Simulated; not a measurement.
# The cost of calculations on GeI3F

GeI3F (SMILES [F][Ge]([I])([I])[I]) has 5 atoms, and is taken here as neutral and with spin multiplicity 1. A run at the CCSD(T)/def2-SVP level (124 basis functions) took 23 s, on 4 threads of an Arm Neoverse V2. Every run below took under a minute.

Neighbour distances: Ge–I 2.49 Å, Ge–F 1.73 Å. Single points, computed with an electronic-structure code. Settings: core potential. Each run used 4 threads of an Arm Neoverse V2.

| Method | Basis | Energy (hartree) | Correlation energy (hartree) | HOMO–LUMO gap (eV) | Dipole (D) | Wall time | Notes |
| --- | --- | --- | --- | --- | --- | --- | --- |
| BLYP-D4 | def2-TZVPP (229 functions) | −3070.08832 | – | 2.84 | – | 2.2 s |  |
| revPBE-D4 | def2-TZVPP (229 functions) | −3070.12848 | – | 3.00 | – | 2.2 s |  |
| B97M-V | def2-TZVPP (229 functions) | −3069.71119 | – | 3.56 | – | 11 s |  |
| r²SCAN-D4 | def2-TZVPP (229 functions) | −3070.49074 | – | 3.38 | 1.44 | 6.0 s | also forces |
| HSE06-D4 | def2-TZVPP (229 functions) | −3069.87288 | – | 4.10 | – | 4.9 s |  |
| LC-ωPBE | def2-TZVPP (229 functions) | −3069.95608 | – | 9.43 | – | 3.2 s |  |
| PBE0-D4 | def2-TZVPP (229 functions) | −3069.88034 | – | 4.85 | – | 4.6 s |  |
| B2PLYP | def2-TZVPP (229 functions) | −3069.26634 | – | – | – | 8.5 s | 22 frozen orbitals |
| MP2 | def2-TZVPP (229 functions) | −3066.97988 | −1.97748 | – | – | 6.5 s | 22 frozen orbitals |
| RPA@PBE | def2-TZVPP (229 functions) | −3067.46892 | −2.54316 | – | – | 8.5 s | 22 frozen orbitals |
| CCSD(T) | def2-SVP (124 functions) | −3065.36359 | −0.79023 | – | – | 23 s | 22 frozen orbitals |

On like hardware and at like settings, B2PLYP/def2-TZVPP took about 3.9 times as long as BLYP-D4/def2-TZVPP, MP2/def2-TZVPP about 3.0 times and RPA@PBE/def2-TZVPP about 3.9 times. No ratio to BLYP-D4/def2-TZVPP is drawn for r²SCAN-D4/def2-TZVPP or CCSD(T)/def2-SVP, since the runs differ in settings.

The CCSD(T)/def2-SVP run was launched with `dft run in.yaml --threads 4 --pin off --events-out ev --progress --plain --max-ram 11315MiB`.

Each time is the wall time of a single run on a host shared with other jobs, which makes it rough. The program was a development build of December 2026, and later builds may differ in speed. Unless noted, its times include a search for a lower state from other starts. The results hold for the settings shown, and need not be converged.
